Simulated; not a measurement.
# Timings for C3HFS: r²SCAN, MP2 and more

C3HFS has 6 atoms, and is taken here with a charge of +1 and with spin multiplicity 2. A run at the MP2/def2-TZVPP level (180 basis functions) needed 98 s, on 1 thread of an Intel Xeon at 2.5 GHz (Skylake/Cascade Lake).

Neighbour distances: C–S 1.55 Å, C–F 1.30 Å, C–C 1.28 to 1.34 Å, C–H 1.09 Å. Single points, run with an electronic-structure code. Settings: unrestricted. Each one ran with 1 thread of an Intel Xeon at 2.5 GHz (Skylake/Cascade Lake).

| Method | Basis | Energy (hartree) | Correlation energy (hartree) | Wall time | Notes |
| --- | --- | --- | --- | --- | --- |
| PBE0 | def2-TZVPD (206 functions) | −612.26485 | – | 68 s | also forces |
| MP2 | def2-TZVPP (180 functions) | −611.65744 | −0.78192 | 98 s | 9 frozen orbitals |
| CCSD(T) | def2-SVP (79 functions) | −611.17941 | −0.70162 | 50 s | 9 frozen orbitals |

No ratio to PBE0/def2-TZVPD is drawn for MP2/def2-TZVPP or CCSD(T)/def2-SVP, since the runs differ in settings. ⟨S²⟩ of the unrestricted determinant reaches 1.40, against 0.75 for a pure spin state. The T1 diagnostic reaches 0.048, so coupled cluster is less dependable here than usual.

Another geometry was used too. Neighbour distances: C–S 1.56 Å, C–F 1.29 Å, C–C 1.27 to 1.32 Å, C–H 1.09 Å. Single point, computed with an electronic-structure code. Settings: def2-SVP (79 functions); unrestricted; no search from other starts. r²SCAN-D4 took 6.6 s on 1 thread of an Intel Xeon at 2.5 GHz (Skylake/Cascade Lake). Result: energy −612.11806 hartree.

The MP2/def2-TZVPP run was launched with `dft run input.yaml --threads 1 --pin off --max-ram 2610MiB --events-out events.jsonl --progress --plain --runs-dir runs`.

Each time is the wall time of a single run on a shared host, where other jobs can slow it. The program was a development build of December 2026, and later builds may differ in speed. Unless noted, its times include a search for a lower state from other starts. Results belong to these settings; their convergence is not shown here.
